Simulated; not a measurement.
# CH2OSbSi at 2 levels of theory: results, times and hardware

CH2OSbSi (SMILES [Sb]=[Si]1CO1) has 6 atoms, and is taken here as neutral and with spin multiplicity 2. A run at the r²SCAN-D4/def2-SVP level (82 basis functions) needed 6.6 s, on 1 thread of an Arm Neoverse V2. Every run below took under ten seconds.

Neighbour distances include: Si–Sb 2.40 Å, Si–O 1.66 Å, Si–C 1.86 Å, C–O 1.46 Å. Single points, run with an electronic-structure code. Settings: unrestricted. Each one ran with 1 thread of an Arm Neoverse V2.

| Method | Basis | Energy (hartree) | Wall time | Notes |
| --- | --- | --- | --- | --- |
| r²SCAN-D4 | def2-SVP (82 functions) | −644.04717 | 6.6 s | no search from other starts; core potential |
| HF | STO-3G (48 functions) | −6649.29252 | 6.9 s |  |

No cost ratio is given, since the runs differ in settings. ⟨S²⟩ of the unrestricted determinant reaches 1.33, against 0.75 for a pure spin state.

The r²SCAN-D4/def2-SVP run was launched with `dft run input.yaml --threads 1 --pin off --max-ram 2610MiB --events-out events.jsonl --progress --plain --runs-dir runs`.

Times are wall-clock times, each measured once on a host shared with other jobs, which makes it rough. The times of the program are those of a development build of December 2026. Unless noted, its times include a search for a lower state from other starts. Results belong to these settings; their convergence is not shown here.
